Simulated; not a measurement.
# Ge2P: results and run times by method

Ge2P has 3 atoms, and is taken here with a charge of +1 and with spin multiplicity 3, which need not be its ground state. A run at the CCSDT(Q)/cc-pVTZ level (120 basis functions) finished in 84 s, on one NVIDIA H100 GPU and 2 threads of an AMD EPYC 7R13 (Zen 3).

Neighbour distances: Ge–P 2.17 Å. Single points, computed with an electronic-structure code. Settings: cc-pVTZ (120 functions); unrestricted.

| Method | Energy (hartree) | Correlation energy (hartree) | Wall time | Hardware | Notes |
| --- | --- | --- | --- | --- | --- |
| PBE | −4494.32480 | – | 29 s | 1 × NVIDIA H100 + 2 threads, AMD EPYC 7R13 (Zen 3) |  |
| B97M-V | −4494.22956 | – | 26 s | 1 × NVIDIA H100 + 2 threads, AMD EPYC 7R13 (Zen 3) |  |
| r²SCAN | −4495.05197 | – | 28 s | 1 × NVIDIA H100 + 2 threads, AMD EPYC 7R13 (Zen 3) |  |
| HF | −4491.25427 | – | 47 s | 1 thread, AMD EPYC 7R13 (Zen 3) |  |
| B3LYP | −4495.21047 | – | 18 s | 1 × NVIDIA H100 + 2 threads, AMD EPYC 7R13 (Zen 3) |  |
| PBE0 | −4494.44700 | – | 15 s | 1 × NVIDIA H100 + 2 threads, AMD EPYC 7R13 (Zen 3) |  |
| ωB97M-V | −4494.85214 | – | 20 s | 1 × NVIDIA H100 + 2 threads, AMD EPYC 7R13 (Zen 3) |  |
| B2PLYP | −4494.15455 | – | 13 s | 1 × NVIDIA H100 + 2 threads, AMD EPYC 7R13 (Zen 3) | 33 frozen orbitals |
| RPA@PBE | −4491.70207 | −0.50484 | 28 s | 1 × NVIDIA H100 + 2 threads, AMD EPYC 7R13 (Zen 3) | 33 frozen orbitals |
| CCSD(T) | −4491.56701 | −0.31274 | 44 s | 1 × NVIDIA H100 + 2 threads, AMD EPYC 7R13 (Zen 3) | 33 frozen orbitals |
| CCSDT(Q) | −4491.57159 | −0.31732 | 84 s | 1 × NVIDIA H100 + 2 threads, AMD EPYC 7R13 (Zen 3) | 33 frozen orbitals |

No ratio to PBE is drawn for the higher levels, because of searches for a lower state. CCSDT(Q) lies 4.58 millihartree below CCSD(T).

The CCSDT(Q) run was launched with `dft run in.yaml --threads 2 --pin off --events-out ev --progress --plain --max-ram 24576MiB --backend cuda --devices 0, --max-vram 18GiB`.

Each time is the wall time of a single run on a host shared with other jobs, which makes it rough. Other jobs may have used the GPU too. The program was a development build of December 2026, and later builds may differ in speed. Unless noted, its times include a search for a lower state from other starts. The results hold for the settings shown, and need not be converged.
